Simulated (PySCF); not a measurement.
# How long does r²SCAN take for CeCl4?

CeCl4 has 5 atoms, and is taken here with a charge of −1 and with spin multiplicity 1. A run at the r²SCAN level (105 basis functions) needed 6.7 s in PySCF, on 2 threads of an Arm Neoverse V1, building on an earlier run. Every run below took under ten seconds.

Neighbour distances: Ce–Cl 2.66 Å. Single points with forces, computed with PySCF 2.14.0. Settings: Ce lcecp-1-SVP with ECP47, Cl def2-SVP (105 functions); density fitting; one f electron in the core, outside the multiplicity; started from an earlier run. Each one ran with 2 threads of an Arm Neoverse V1.

| Method | Energy (hartree) | HOMO–LUMO gap (eV) | Wall time |
| --- | --- | --- | --- |
| BLYP | −1872.86271 | 5.46 | 5.1 s |
| M06-L | −1872.94341 | 6.30 | 7.1 s |
| r²SCAN | −1872.83071 | 6.31 | 6.7 s |
| HF | −1869.69464 | 12.55 | 3.8 s |

No ratio to BLYP is drawn for M06-L or r²SCAN, because of a start from an earlier run.

The r²SCAN run was launched with `OMP_NUM_THREADS=2 python run.py`.

Times are wall-clock times, each measured once on a host shared with other jobs, which makes it rough. Results belong to these settings; their convergence is not shown here.
